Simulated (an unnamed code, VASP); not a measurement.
# Timings for Na4Al3Si3O12Cl: PBE and r²SCAN

The system is a periodic cell of composition Na4Al3Si3O12Cl. A run at the r²SCAN level (46 atoms, 3×3×3 k mesh) finished in 3.2 min in the unnamed code, on 1 thread of an Arm Neoverse V1.

Cell: 46 atoms, space group P-43n, edges of 8.867 Å, angles of 90°, 15.15 Å³ per atom. Single points with forces, stress, populations and field gradients, run with the unnamed code. Settings: a 3×3×3 k mesh; no spin polarisation. Each run used 1 thread of an Arm Neoverse V1.
- PBE (plane waves to 420 eV with PAW; also fields on a grid): 1.8 min; gap 4.85 eV, pressure 3.6 GPa, largest force 0.275 eV/Å
- r²SCAN (plane waves to 500 eV with PAW): 3.2 min; gap 5.42 eV, pressure 0.1 GPa, largest force 0.044 eV/Å

No cost ratio is given, since the runs differ in settings.

The cell is the same as above. Single point with forces, stress and field gradients, computed with VASP 6.6.1. Settings: plane waves to 580 eV with PAW (Al, Cl, Na_pv, O, Si); a 3×3×3 k mesh; no spin polarisation; r²SCAN on one NVIDIA H100 GPU and 4 MPI ranks on an AMD EPYC 7R13 (Zen 3). Result: gap 5.43 eV, pressure 0.0 GPa, largest force 0.064 eV/Å.

The r²SCAN (unnamed code) run was launched with `dft run input.yaml --threads 1 --pin off --max-ram 2560MiB --backend cpu --events-out ev --progress --plain --runs-dir out`.

Each time is the wall time of a single run on a host shared with other jobs, which makes it rough. The times of the unnamed code are those of a development build of December 2026. Gaps are read on the k mesh, which can miss the band edges. Results belong to these settings; their convergence is not shown here.
